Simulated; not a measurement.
# How long does HSE06 take for Hf3Si4O16?

The system is a supercell of composition Hf3Si4O16 with a charge of −2 per cell. A run at the HSE06 level (23 atoms, 1×1×1 shifted k mesh) needed 41 s, on 8 threads of an Intel Xeon Platinum 8375C (Ice Lake), building on an earlier run. Every run below took under a minute.

Cell: 23 atoms, edges of 6.647, 6.647 and 6.015 Å, angles of 90°, 11.55 Å³ per atom. Single points with forces, computed with an electronic-structure code. Settings: a 1×1×1 shifted k mesh; spin-polarised; total moment held. Hardware for each run: 8 threads of an Intel Xeon Platinum 8375C (Ice Lake).

| Method | Basis | Gap (eV) | Largest force (eV/Å) | Net moment (μB) | Wall time | Notes |
| --- | --- | --- | --- | --- | --- | --- |
| PBE | PAW (an earlier set), 550 eV | 0.25 | 0.027 | 2.00 | 6.6 s |  |
| r²SCAN | PAW (an earlier set), 500 eV | 0.36 | 0.649 | 2.00 | 9.6 s |  |
| HSE06 | PAW (an earlier set), 420 eV | 1.29 | 1.316 | 2.00 | 41 s | started from an earlier run; also populations, field gradients and analysis of states |

No ratio to PBE is drawn for r²SCAN or HSE06, since the runs differ in settings. At one k point in this cell, the results of HSE06 may be off.

The HSE06 run was launched with `dft run input.yaml --threads 8 --pin off --max-ram 18841MiB --backend cpu --events-out ev --progress --plain --runs-dir out`.

Each time is the wall time of a single run on a host shared with other jobs, which makes it rough. The times of the program are those of a development build of December 2026. With spin, its times can include a search for a lower state. Gaps lie between the cell's highest filled and lowest empty level on the k mesh. The 1×1×1 mesh is coarse, and a denser one would cost more. The results hold for the settings shown, and need not be converged.
